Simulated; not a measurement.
# Timings for C5H8F2S: r²SCAN, CCSD(T) and more

C5H8F2S (SMILES CC1SC(F)CC1F) has 16 atoms, and is taken here as neutral and with spin multiplicity 1. A run at the CCSD(T)/def2-SVP level (156 basis functions) needed 60 s, on 4 threads of an Arm Neoverse V1. Every run below took under five minutes.

Neighbour distances: C–S 1.83 to 1.85 Å, C–F 1.38 to 1.39 Å, C–C 1.51 to 1.54 Å, C–H 1.10 Å. Single points, run with an electronic-structure code. Hardware for each run: 4 threads of an Arm Neoverse V1.

| Method | Basis | Energy (hartree) | Correlation energy (hartree) | Wall time | Notes |
| --- | --- | --- | --- | --- | --- |
| MP2 | def2-TZVPP (371 functions) | −792.08829 | −1.51578 | 13 s | 12 frozen orbitals |
| CCSD(T) | def2-SVP (156 functions) | −791.26491 | −1.29579 | 60 s | 12 frozen orbitals |

No cost ratio is given, since the runs differ in settings.

Another geometry was used too. Neighbour distances: C–S 1.83 to 1.84 Å, C–F 1.37 Å, C–C 1.51 to 1.53 Å, C–H 1.09 to 1.10 Å. Single point, computed with an electronic-structure code. Settings: def2-SVP (156 functions); no search from other starts. r²SCAN-D4 took 2.4 s on 4 threads of an Arm Neoverse V1. Result: energy −792.57675 hartree.

The CCSD(T)/def2-SVP run was launched with `dft run input.yaml --threads 4 --pin off --max-ram 7830MiB --events-out events.jsonl --progress --plain --runs-dir runs`.

Times are wall-clock times, each measured once on a host shared with other jobs, which makes it rough. The program was a development build of December 2026, and later builds may differ in speed. Unless noted, its times include a search for a lower state from other starts. The results hold for the settings shown, and need not be converged.
